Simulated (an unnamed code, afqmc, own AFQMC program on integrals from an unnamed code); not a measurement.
# CH5ClGeO: results and run times by method

CH5ClGeO (SMILES [CH3][GeH]([OH])[Cl]) has 9 atoms, and is taken here as neutral and with spin multiplicity 1.

Neighbour distances include: Ge–Cl 2.16 Å, Ge–O 1.77 Å, Ge–C 1.94 Å, Ge–H 1.53 Å. Single points, run with the unnamed code. Hardware for each run: 4 threads of an Arm Neoverse V2.

| Method | Basis | Energy (hartree) | Correlation energy (hartree) | HOMO–LUMO gap (eV) | Dipole (D) | Wall time | Notes |
| --- | --- | --- | --- | --- | --- | --- | --- |
| BLYP-D4 | def2-TZVPP (222 functions) | −2653.71248 | – | 6.38 | – | 1.8 s |  |
| revPBE-D4 | def2-TZVPP (222 functions) | −2653.42156 | – | 6.53 | – | 1.7 s |  |
| B97M-V | def2-TZVPP (222 functions) | −2653.16070 | – | 7.27 | – | 8.0 s |  |
| r²SCAN-D4 | def2-TZVPP (222 functions) | −2653.59005 | – | 7.23 | 2.31 | 4.3 s | also forces |
| HSE06-D4 | def2-TZVPP (222 functions) | −2653.13680 | – | 8.15 | – | 2.9 s |  |
| PBE0-D4 | def2-TZVPP (222 functions) | −2653.15028 | – | 8.92 | – | 2.7 s |  |
| r²SCAN0-D4 | def2-TZVPP (222 functions) | −2653.55388 | – | 9.40 | – | 4.5 s |  |
| B2PLYP | def2-TZVPP (222 functions) | −2653.10388 | – | – | – | 4.2 s | 16 frozen orbitals |
| MP2 | def2-QZVPP (423 functions) | −2651.89950 | −1.17996 | – | – | 18 s | 16 frozen orbitals |
| RPA@PBE | def2-TZVPP (222 functions) | −2651.97661 | −1.37994 | – | – | 4.1 s | 16 frozen orbitals |
| CCSD(T) | def2-TZVPP (222 functions) | −2651.59119 | −0.93210 | – | – | 2.0 min | 16 frozen orbitals |

At the same numerical settings on the same kind of machine, B2PLYP/def2-TZVPP took about 2.4 times as long as BLYP-D4/def2-TZVPP, RPA@PBE/def2-TZVPP about 2.3 times and CCSD(T)/def2-TZVPP about 68 times. No ratio to BLYP-D4/def2-TZVPP is drawn for r²SCAN-D4/def2-TZVPP or MP2/def2-QZVPP, since the runs differ in settings.

Another geometry was used too. Neighbour distances include: Ge–Cl 2.17 Å, Ge–O 1.77 Å, Ge–C 1.94 Å, Ge–H 1.53 Å. Single point, computed with afqmc (an in-house AFQMC program). Settings: def2-TZVP (177 functions); 26 correlated electrons; integrals made beforehand. AFQMC/CISD (phaseless, with the CISD trial state; statistical error 0.81 millihartree) on one NVIDIA H100 GPU and 2 threads of an AMD EPYC 7R13 (Zen 3). Result: energy −2651.44002 hartree.

Neighbour distances at the start include: Ge–Cl 2.14 Å, Ge–O 1.76 Å, Ge–C 1.90 Å, Ge–H 1.51 Å. Geometry optimisations, run with the unnamed code. Settings: def2-SVP (103 functions).

| Method | Energy (hartree) | Dipole (D) | Wall time | Hardware |
| --- | --- | --- | --- | --- |
| PBE-D4 | −2652.48109 | 2.36 | 7.0 s | 4 threads, Arm Neoverse V2 |
| PBE0 | −2652.57960 | 2.35 | 20 s | 1 × NVIDIA H100 + 1 thread, AMD EPYC 7R13 (Zen 3) |

No cost ratio is given, since the runs differ in hardware and settings.

Neighbour distances include: Ge–Cl 2.17 Å, Ge–O 1.77 Å, Ge–C 1.94 Å, Ge–H 1.53 Å. Single points, run with the unnamed code.

| Method | Basis | Energy (hartree) | Correlation energy (hartree) | Wall time | Hardware | Notes |
| --- | --- | --- | --- | --- | --- | --- |
| PBE | def2-TZVP (177 functions) | −2653.04041 | – | 6.5 s | 1 thread, AMD EPYC 7R13 (Zen 3) | unrestricted |
| HF | def2-TZVP (177 functions) | −2650.65544 | – | 5.5 s | 1 × NVIDIA H100 + 1 thread, AMD EPYC 7R13 (Zen 3) | unrestricted |
| CCSD(T) | def2-TZVPP (222 functions) | −2651.45727 | −0.79879 | 6.0 s | 1 × NVIDIA H100 + 1 thread, AMD EPYC 7R13 (Zen 3) | 21 frozen orbitals |

No ratio to PBE/def2-TZVP is drawn for CCSD(T)/def2-TZVPP, since the runs differ in hardware and settings.

The AFQMC/CISD/def2-TZVP run was launched with `afqmc ham --method phaseless --trial cisd --walkers 700 --populations 10 --least-time 60 --time-step 0.005 --steps-per-block 50 --equilibration-blocks 28 --max-blocks 4000 --target-error 0.0003 --factor-cut 1e-05 --seed 3640 --release-times 0.21,0.42,0.63,0.9 --release-step 0.03 --release-every 5 --taylor-order 6`.

Each time is the wall time of a single run on a host shared with other jobs, which makes it rough. Other jobs may have used the GPU too. The times of the unnamed code are those of a development build of December 2026. Unless noted, its times include a search for a lower state from other starts. Results belong to these settings; their convergence is not shown here.
